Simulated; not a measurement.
# The cost of calculations on CH4BFO2

CH4BFO2 (SMILES BC(O)(O)F) has 9 atoms, and is taken here as neutral and with spin multiplicity 1. A geometry optimisation at the CAM-B3LYP-D4/def2-SVP level (90 basis functions) took 36 s, on 2 threads of an AMD EPYC 7R13 (Zen 3).

Neighbour distances at the start include: C–F 1.38 Å, C–O 1.36 to 1.41 Å, B–C 1.55 Å, O–H 0.92 to 1.04 Å. Geometry optimisations, run with an electronic-structure code.

| Method | Basis | Energy (hartree) | Dipole (D) | Wall time | Hardware |
| --- | --- | --- | --- | --- | --- |
| PBE-D4 | def2-SVP (90 functions) | −315.10887 | 3.36 | 2.1 min | 2 threads, Arm Neoverse V2 |
| CAM-B3LYP-D4 | def2-SVP (90 functions) | −315.27840 | 2.94 | 36 s | 2 threads, AMD EPYC 7R13 (Zen 3) |
| PBE0-D4 | STO-3G (29 functions) | −311.03370 | 2.57 | 35 s | 1 thread, Arm Neoverse V1 |

No ratio to PBE-D4/def2-SVP is drawn for CAM-B3LYP-D4/def2-SVP or PBE0-D4/STO-3G, since the runs differ in hardware and settings.

The CAM-B3LYP-D4/def2-SVP run was launched with `dft run input.yaml --threads 2 --pin off --max-ram 3072MiB --backend cpu --events-out ev --progress --plain --runs-dir out`.

Each time is the wall time of a single run on a shared host, where other jobs can slow it. The times of the program are those of a development build of December 2026. Unless noted, its times include a search for a lower state from other starts. Results belong to these settings; their convergence is not shown here.
